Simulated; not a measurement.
# AlNH5S: results and run times by method

AlNH5S has 8 atoms, and is taken here with a charge of +1 and with spin multiplicity 1. A run at the CCSD(T)/def2-TZVPP level (185 basis functions) took 21 s, on 2 threads of an Intel Xeon Platinum 8375C (Ice Lake). Every run below took under a minute.

Neighbour distances include: Al–S 2.50 Å, N–S 1.78 Å, Al–N 2.00 Å, S–H 1.35 Å. Single points, run with an electronic-structure code. Settings: def2-TZVPP (185 functions). Hardware for each run: 2 threads of an Intel Xeon Platinum 8375C (Ice Lake).

| Method | Energy (hartree) | Correlation energy (hartree) | HOMO–LUMO gap (eV) | Wall time | Notes |
| --- | --- | --- | --- | --- | --- |
| PBE-D4 | −697.78707 | – | – | 2.0 s |  |
| r²SCAN-D4 | −698.07631 | – | – | 3.6 s |  |
| B3LYP-D4 | −698.21611 | – | – | 2.5 s |  |
| PBE0-D4 | −697.84675 | – | 6.74 | 3.2 s |  |
| ωB97M-V | −698.09422 | – | – | 6.5 s |  |
| CCSD(T) | −697.14707 | −0.53286 | – | 21 s | 11 frozen orbitals |

At the same numerical settings on the same kind of machine, r²SCAN-D4 took about 1.8 times as long as PBE-D4, ωB97M-V about 3.3 times and CCSD(T) about 10 times.

The CCSD(T) run was launched with `dft run in.yaml --threads 2 --pin off --events-out ev --progress --plain --max-ram 4352MiB`.

Times are wall-clock times, each measured once on a host shared with other jobs, which makes it rough. The program was a development build of December 2026, and later builds may differ in speed. Unless noted, its times include a search for a lower state from other starts. Results belong to these settings; their convergence is not shown here.
